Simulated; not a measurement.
Timings for C3H8Sn: LDA, CCSD(T) and more

C3H8Sn (SMILES C[CH2][Sn][CH3]) has 12 atoms, and is taken here as neutral and with spin multiplicity 1. A run at the CCSD(T)/def2-TZVPP level (255 basis functions) finished in 3.1 min, on 4 threads of an Arm Neoverse V2. Every run below took under five minutes.

Neighbour distances: Sn–C 2.19 to 2.20 Å, C–C 1.52 Å, C–H 1.09 to 1.10 Å. Single points, run with an electronic-structure code. Settings: core potential. Hardware for each run: 4 threads of an Arm Neoverse V2.

Method     Basis                       Energy (hartree)  Correlation energy (hartree)  HOMO–LUMO gap (eV)  Dipole (D)  Wall time  Notes
LDA        def2-TZVPP (255 functions)  −331.96713        –                             1.74                –           1.2 s
BLYP-D4    def2-TZVPP (255 functions)  −333.35159        –                             1.76                –           2.1 s
B97M-V     def2-TZVPP (255 functions)  −333.45599        –                             2.01                –           9.0 s
r²SCAN-D4  def2-TZVPP (255 functions)  −333.45936        –                             2.17                0.40        4.5 s      also forces
BHLYP-D4   def2-TZVPP (255 functions)  −333.31742        –                             5.10                –           2.8 s
HSE06-D4   def2-TZVPP (255 functions)  −333.30790        –                             2.77                –           2.9 s
PBE0-D4    def2-TZVPP (255 functions)  −333.31781        –                             3.52                –           2.7 s
B2PLYP     def2-TZVPP (255 functions)  −333.12934        –                             –                   –           6.0 s      7 frozen orbitals
MP2        def2-QZVPP (493 functions)  −332.73461        −1.09828                      –                   –           23 s       7 frozen orbitals
RPA@PBE    def2-TZVPP (255 functions)  −332.94285        −1.35941                      –                   –           7.5 s      7 frozen orbitals
CCSD(T)    def2-TZVPP (255 functions)  −332.54736        −0.91845                      –                   –           3.1 min    7 frozen orbitals

At the same numerical settings on the same kind of machine, B2PLYP/def2-TZVPP took about 4.8 times as long as LDA/def2-TZVPP, RPA@PBE/def2-TZVPP about 6.0 times and CCSD(T)/def2-TZVPP about 150 times. No ratio to LDA/def2-TZVPP is drawn for r²SCAN-D4/def2-TZVPP or MP2/def2-QZVPP, since the runs differ in settings.

The CCSD(T)/def2-TZVPP run was launched with:
    dft run in.yaml --threads 4 --pin off --events-out ev --progress --plain --max-ram 10444MiB

Each time is the wall time of a single run on a host shared with other jobs, which makes it rough. The program was a development build of December 2026, and later builds may differ in speed. Unless noted, its times include a search for a lower state from other starts. Results belong to these settings; their convergence is not shown here.
